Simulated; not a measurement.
# C2N2Se at 11 levels of theory: results, times and hardware

C2N2Se has 5 atoms, and is taken here as neutral and with spin multiplicity 1. A run at the CCSD(T)/def2-TZVPP level (172 basis functions) took 46 s, on 4 threads of an Arm Neoverse V1, building on an earlier run. Every run below took under a minute.

Neighbour distances: C–Se 1.84 Å, C–N 1.16 Å. Single points, computed with an electronic-structure code. Settings: no search from other starts. Hardware for each run: 4 threads of an Arm Neoverse V1.

| Method | Basis | Energy (hartree) | Correlation energy (hartree) | HOMO–LUMO gap (eV) | Wall time | Notes |
| --- | --- | --- | --- | --- | --- | --- |
| LDA | def2-TZVP (172 functions) | −2582.28060 | – | 4.20 | 0.75 s | started from an earlier run |
| PBE-D4 | def2-TZVP (172 functions) | −2586.70632 | – | 4.23 | 1.2 s | started from an earlier run |
| r²SCAN-D4 | def2-TZVP (172 functions) | −2587.15606 | – | 4.63 | 2.4 s | started from an earlier run |
| HF | 6-31G (63 functions) | −2583.96082 | – | 12.80 | 0.40 s |  |
| BHLYP-D4 | def2-TZVP (172 functions) | −2587.14934 | – | 8.41 | 1.9 s | started from an earlier run |
| CAM-B3LYP-D4 | def2-TZVP (172 functions) | −2587.30867 | – | 8.76 | 2.0 s | started from an earlier run |
| PBE0-D4 | def2-TZVP (172 functions) | −2586.76891 | – | 6.35 | 1.8 s | started from an earlier run |
| PBE-QIDH | def2-TZVP (172 functions) | −2586.41691 | – | – | 3.1 s | 13 frozen orbitals; started from an earlier run |
| MP2 | def2-TZVP (172 functions) | −2585.42728 | −0.93801 | – | 1.6 s | 13 frozen orbitals; started from an earlier run |
| RPA@PBE | def2-TZVP (172 functions) | −2585.83234 | −1.40409 | – | 2.6 s | 13 frozen orbitals; started from an earlier run |
| CCSD(T) | def2-TZVPP (172 functions) | −2585.47345 | −0.98418 | – | 46 s | 13 frozen orbitals; started from an earlier run |

No ratio to PBE-D4/def2-TZVP is drawn for the higher levels, because of different settings or a start from an earlier run.

The CCSD(T)/def2-TZVPP run was launched with `dft run in.yaml --threads 4 --pin off --events-out ev --progress --plain --max-ram 3916MiB`.

Times are wall-clock times, each measured once on a shared host, where other jobs can slow it. The times of the program are those of a development build of December 2026. The results hold for the settings shown, and need not be converged.
